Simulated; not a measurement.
What HF and r²SCAN cost for CH10AsSi2

CH10AsSi2 (SMILES C[AsH2+][SiH2][SiH3]) has 14 atoms, and is taken here with a charge of +1 and with spin multiplicity 1. A run at the r²SCAN-D4/def2-SVP level (132 basis functions) finished in 1.1 s, on 2 threads of an AMD EPYC 9R45 (Zen 5). Every run below took under ten seconds.

Neighbour distances include: Si–As 2.47 Å, C–As 1.95 Å, Si–Si 2.38 Å, As–H 1.48 Å. Single points, run with an electronic-structure code. Hardware for each run: 2 threads of an AMD EPYC 9R45 (Zen 5).

Method     Basis                     Energy (hartree)  Wall time  Notes
r²SCAN-D4  def2-SVP (132 functions)  −2858.13487       1.1 s      no search from other starts
HF         STO-3G (51 functions)     −2823.61403       0.18 s

No cost ratio is given, since the runs differ in settings.

The r²SCAN-D4/def2-SVP run was launched with:
    dft run input.yaml --threads 2 --pin off --max-ram 4350MiB --events-out events.jsonl --progress --plain --runs-dir runs

Each time is the wall time of a single run on a host shared with other jobs, which makes it rough. The program was a development build of December 2026, and later builds may differ in speed. Unless noted, its times include a search for a lower state from other starts. The results hold for the settings shown, and need not be converged.
